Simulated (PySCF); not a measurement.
# The cost of calculations on C2H6OS2Si

C2H6OS2Si (SMILES C1O[SiH2]SCS1) has 12 atoms, and is taken here as neutral and with spin multiplicity 1. An NMR calculation at the B3LYP/pcSseg-1 level (153 basis functions) finished in 25 s in PySCF, on 1 thread of an Arm Neoverse V1. Every run below took under a minute.

Neighbour distances include: Si–S 2.14 Å, C–S 1.81 to 1.84 Å, Si–O 1.67 Å, C–O 1.39 Å. NMR calculations, computed with PySCF 2.14.0 (with in-house routines). Settings: pcSseg-1 (153 functions); density fitting. Hardware for each run: 1 thread of an Arm Neoverse V1.

| Method | Mean C shielding (ppm) | Mean H shielding (ppm) | HOMO–LUMO gap (eV) | Wall time |
| --- | --- | --- | --- | --- |
| BP86 | 116.7 | 26.18 | 4.52 | 29 s |
| PBE | 117.2 | 26.11 | 4.50 | 32 s |
| B3LYP | 118.5 | 26.57 | 6.21 | 25 s |
| PBE0 | 126.1 | 26.45 | 6.66 | 27 s |
| mPW1PW91 | 125.3 | 26.53 | 6.69 | 35 s |

With matching settings and hardware, PBE0 took about 0.85 times as long as PBE. A ratio under one can come from fewer iterations or a quieter host. No ratio to PBE is drawn for mPW1PW91, because of possibly different loads on the hosts.

Times are wall-clock times, each measured once on a host shared with other jobs, which makes it rough. The results hold for the settings shown, and need not be converged.
